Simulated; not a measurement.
# B2NH4 at 6 levels of theory: results, times and hardware

B2NH4 (SMILES B[B]N) has 7 atoms, and is taken here as neutral and with spin multiplicity 2. A run at the CCSD(T)/def2-TZVPP level (149 basis functions) needed 39 s, on 2 threads of an Arm Neoverse V1. Every run below took under a minute.

Neighbour distances: B–N 1.36 Å, B–B 1.58 Å, N–H 1.01 Å, B–H 1.20 Å. The geometry need not be a minimum. Single points, run with an electronic-structure code. Settings: def2-TZVPP (149 functions); unrestricted. Each one ran with 2 threads of an Arm Neoverse V1.

| Method | Energy (hartree) | Correlation energy (hartree) | Wall time | Notes |
| --- | --- | --- | --- | --- |
| PBE-D4 | −106.70439 | – | 1.7 s |  |
| r²SCAN-D4 | −106.79333 | – | 3.4 s |  |
| B3LYP-D4 | −106.88015 | – | 2.2 s |  |
| PBE0-D4 | −106.72197 | – | 2.2 s |  |
| ωB97M-V | −106.80219 | – | 7.0 s |  |
| CCSD(T) | −106.60329 | −0.44179 | 39 s | 3 frozen orbitals |

No ratio to PBE-D4 is drawn for the higher levels, because of different settings or searches for a lower state.

The CCSD(T) run was launched with `dft run in.yaml --threads 2 --pin off --events-out ev --progress --plain --max-ram 4352MiB`.

Each time is the wall time of a single run on a shared host, where other jobs can slow it. The times of the program are those of a development build of December 2026. Unless noted, its times include a search for a lower state from other starts. The results hold for the settings shown, and need not be converged.
